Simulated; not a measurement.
# InNH3OBr: results and run times by method

InNH3OBr has 7 atoms, and is taken here with a charge of +1 and with spin multiplicity 2. A run at the CCSD(T)/def2-TZVPP level (202 basis functions) finished in 17 s, on one NVIDIA H100 GPU and 2 threads of an AMD EPYC 7R13 (Zen 3).

Neighbour distances include: In–Br 2.46 Å, In–O 1.97 Å, In–N 2.00 Å, O–H 0.96 Å. Single points, computed with an electronic-structure code. Settings: unrestricted; core potential.

| Method | Basis | Energy (hartree) | Correlation energy (hartree) | Wall time | Hardware | Notes |
| --- | --- | --- | --- | --- | --- | --- |
| PBE-D4 | def2-TZVPP (202 functions) | −2895.34709 | – | 16 s | 2 threads, AMD EPYC 7R13 (Zen 3) |  |
| r²SCAN-D4 | def2-TZVPP (202 functions) | −2895.85817 | – | 26 s | 2 threads, AMD EPYC 7R13 (Zen 3) |  |
| B3LYP-D4 | def2-TZVPP (202 functions) | −2895.96175 | – | 28 s | 2 threads, AMD EPYC 7R13 (Zen 3) |  |
| PBE0-D4 | def2-TZVPP (202 functions) | −2895.41896 | – | 24 s | 2 threads, AMD EPYC 7R13 (Zen 3) |  |
| ωB97M-V | def2-TZVPP (202 functions) | −2895.60788 | – | 37 s | 2 threads, AMD EPYC 7R13 (Zen 3) |  |
| B2PLYP | def2-TZVPP (202 functions) | −2895.16492 | – | 25 s | 2 threads, AMD EPYC 7R13 (Zen 3) | 15 frozen orbitals |
| MP2 | def2-QZVPP (375 functions) | −2894.07015 | −1.49656 | 23 s | 1 × NVIDIA H100 + 2 threads, AMD EPYC 7R13 (Zen 3) | 15 frozen orbitals |
| CCSD(T) | def2-TZVPP (202 functions) | −2893.52179 | −1.00548 | 17 s | 1 × NVIDIA H100 + 2 threads, AMD EPYC 7R13 (Zen 3) | 15 frozen orbitals |

No ratio to PBE-D4/def2-TZVPP is drawn for the higher levels, because of different hardware or settings or searches for a lower state.

The CCSD(T)/def2-TZVPP run was launched with `dft run in.yaml --threads 2 --pin off --events-out ev --progress --plain --max-ram 32768MiB --backend cuda --devices 0, --max-vram 18GiB`.

Each time is the wall time of a single run on a shared host, where other jobs can slow it. Other jobs may have used the GPU too. The times of the program are those of a development build of December 2026. Unless noted, its times include a search for a lower state from other starts. The results hold for the settings shown, and need not be converged.
